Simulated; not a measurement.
# Timings for Zr2H7O7Cl: PBE, CCSD(T) and more

Zr2H7O7Cl has 17 atoms, and is taken here as neutral and with spin multiplicity 1. A run at the CCSD(T)/def2-TZVPP level finished in 74 s, on one NVIDIA H100 GPU and 4 threads of an AMD EPYC 7R13 (Zen 3). Every run below took under five minutes.

Neighbour distances: Zr–Zr 3.64 Å, Zr–O 1.92 to 1.99 Å, Cl–H 1.34 Å, O–H 0.95 to 0.97 Å. No bond of normal length joins Zr2H6O7 and HCl, which come within 1.63 Å. The geometry comes from a search for a transition state. Single points, computed with an electronic-structure code. Settings: def2-TZVPP; core potential. Hardware for each run: one NVIDIA H100 GPU and 4 threads of an AMD EPYC 7R13 (Zen 3).

| Method | Energy (hartree) | Dipole (D) | Wall time | Notes |
| --- | --- | --- | --- | --- |
| PBE-D4 | −1085.22319 | 1.92 | 4.0 s | also forces |
| r²SCAN-D4 | −1085.69325 | 1.94 | 4.4 s | also forces |
| B3LYP-D4 | −1085.99904 | 1.86 | 3.2 s | also forces |
| PBE0-D4 | −1085.18591 | 1.88 | 3.7 s | also forces |
| ωB97M-V | −1085.57517 | 1.79 | 7.1 s | also forces |
| PBE-QIDH | −1084.91169 | – | 4.1 s |  |
| MP2 | −1084.10870 | – | 4.6 s |  |
| CCSD(T) | −1084.21996 | – | 74 s |  |

No ratio to PBE-D4 is drawn for the higher levels, because of different settings or a GPU on a shared host.

Times are wall-clock times, each measured once on a shared host, where other jobs can slow it. Other jobs may have used the GPU too. The program was a development build of December 2026, and later builds may differ in speed. Unless noted, its times include a search for a lower state from other starts. Results belong to these settings; their convergence is not shown here.
